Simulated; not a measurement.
# C2H7AlBFO at 8 levels of theory: results, times and hardware

C2H7AlBFO (SMILES COB(F)[CH2][AlH2]) has 13 atoms, and is taken here as neutral and with spin multiplicity 1. A run at the CCSD(T)/def2-TZVPP level (295 basis functions) finished in 18 min, on 4 threads of an Arm Neoverse V1.

Neighbour distances include: Al–C 1.96 Å, C–O 1.41 Å, B–F 1.34 Å, B–O 1.35 Å. Single points, run with an electronic-structure code. Each one ran with 4 threads of an Arm Neoverse V1.

| Method | Basis | Energy (hartree) | Correlation energy (hartree) | HOMO–LUMO gap (eV) | Dipole (D) | Wall time | Notes |
| --- | --- | --- | --- | --- | --- | --- | --- |
| PBE-D4 | def2-TZVPP (295 functions) | −522.53334 | – | 4.54 | 2.63 | 3.7 s | also forces |
| r²SCAN-D4 | def2-TZVPP (295 functions) | −522.82778 | – | 5.15 | 2.71 | 7.0 s | also forces |
| B3LYP-D4 | def2-TZVPP (295 functions) | −523.04937 | – | 6.17 | 2.79 | 7.0 s | also forces |
| PBE0-D4 | def2-TZVPP (295 functions) | −522.57835 | – | 6.62 | – | 4.4 s |  |
| ωB97X-V | def2-TZVPP (295 functions) | −522.87234 | – | 10.88 | – | 12 s |  |
| B2PLYP | def2-TZVPP (295 functions) | −522.67938 | – | – | – | 8.5 s | 10 frozen orbitals |
| MP2 | def2-QZVPP (565 functions) | −522.05659 | −1.08466 | – | – | 35 s | 10 frozen orbitals |
| CCSD(T) | def2-TZVPP (295 functions) | −522.04071 | −1.08886 | – | – | 18 min | 10 frozen orbitals |

At the same numerical settings on the same kind of machine, r²SCAN-D4/def2-TZVPP took about 1.9 times as long as PBE-D4/def2-TZVPP, and B3LYP-D4/def2-TZVPP about 1.9 times. No ratio to PBE-D4/def2-TZVPP is drawn for the other higher levels, since the runs differ in settings.

The CCSD(T)/def2-TZVPP run was launched with `dft run in.yaml --threads 4 --pin off --events-out ev --progress --plain --max-ram 10444MiB`.

Each time is the wall time of a single run on a host shared with other jobs, which makes it rough. The program was a development build of December 2026, and later builds may differ in speed. Unless noted, its times include a search for a lower state from other starts. Results belong to these settings; their convergence is not shown here.
